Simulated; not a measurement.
# What r²SCAN and CCSD(T) cost for C5H10Ge

C5H10Ge (SMILES C=C[C]1([GeH3])CC1) has 16 atoms, and is taken here as neutral and with spin multiplicity 1. A run at the CCSD(T)/def2-SVP level (152 basis functions) needed 1.7 min, on 2 threads of an Intel Xeon at 2.5 GHz (Skylake/Cascade Lake).

Neighbour distances: Ge–C 1.97 Å, C–C 1.34 to 1.52 Å, Ge–H 1.54 to 1.55 Å, C–H 1.09 to 1.10 Å. Single points, run with an electronic-structure code. Hardware for each run: 2 threads of an Intel Xeon at 2.5 GHz (Skylake/Cascade Lake).

| Method | Basis | Energy (hartree) | Correlation energy (hartree) | Wall time | Notes |
| --- | --- | --- | --- | --- | --- |
| MP2 | def2-TZVPP (343 functions) | −2271.62824 | −1.09708 | 51 s | 14 frozen orbitals |
| CCSD(T) | def2-SVP (152 functions) | −2271.07363 | −1.01555 | 1.7 min | 14 frozen orbitals |

No cost ratio is given, since the runs differ in settings.

Another geometry was used too. Neighbour distances: Ge–C 1.97 Å, C–C 1.32 to 1.51 Å, Ge–H 1.50 Å, C–H 1.08 Å. Single point, computed with an electronic-structure code. Settings: def2-SVP (152 functions); no search from other starts. r²SCAN-D4 took 8.7 s on 2 threads of an Intel Xeon at 2.5 GHz (Skylake/Cascade Lake). Result: energy −2272.95010 hartree, HOMO–LUMO gap 5.44 eV.

The CCSD(T)/def2-SVP run was launched with `dft run input.yaml --threads 2 --pin off --max-ram 5220MiB --events-out events.jsonl --progress --plain --runs-dir runs`.

Times are wall-clock times, each measured once on a host shared with other jobs, which makes it rough. The program was a development build of December 2026, and later builds may differ in speed. Unless noted, its times include a search for a lower state from other starts. Results belong to these settings; their convergence is not shown here.
